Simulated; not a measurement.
# Timings for Pd4S3: PBE, RPA@PBE and more

Pd4S3 has 7 atoms, and is taken here as neutral and with spin multiplicity 1. A run at the RPA@PBE/def2-TZVP level (271 basis functions) finished in 11 s, on 4 threads of an Intel Xeon 6975P-C (Granite Rapids), building on an earlier run. Every run below took under a minute.

Neighbour distances: Pd–Pd 2.59 to 3.36 Å, Pd–S 2.25 to 2.47 Å, S–S 2.27 Å. Single points, computed with an electronic-structure code. Settings: def2-TZVP (271 functions); no search from other starts; core potential; started from an earlier run. Each run used 4 threads of an Intel Xeon 6975P-C (Granite Rapids).

| Method | Energy (hartree) | Correlation energy (hartree) | HOMO–LUMO gap (eV) | Dipole (D) | Wall time | Notes |
| --- | --- | --- | --- | --- | --- | --- |
| LDA | −1701.57444 | – | 0.43 | – | 2.0 s |  |
| PBE-D4 | −1706.08480 | – | 0.45 | 1.77 | 3.9 s | also forces |
| r²SCAN-D4 | −1706.57309 | – | 0.55 | – | 7.5 s |  |
| HSE06-D4 | −1705.96122 | – | 1.29 | – | 7.5 s |  |
| PBE0-D4 | −1705.98389 | – | 2.02 | – | 10 s |  |
| r²SCAN0-D4 | −1706.30830 | – | 2.10 | – | 12 s |  |
| MP2 | −1703.51681 | −2.76300 | – | – | 41 s | 15 frozen orbitals |
| RPA@PBE | −1704.21289 | −3.64620 | – | – | 11 s | 15 frozen orbitals |

No ratio to PBE-D4 is drawn for the higher levels, since the runs differ in settings.

The RPA@PBE run was launched with `dft run in.yaml --threads 4 --pin off --events-out ev --progress --plain --max-ram 4787MiB`.

Times are wall-clock times, each measured once on a shared host, where other jobs can slow it. The program was a development build of December 2026, and later builds may differ in speed. The results hold for the settings shown, and need not be converged.
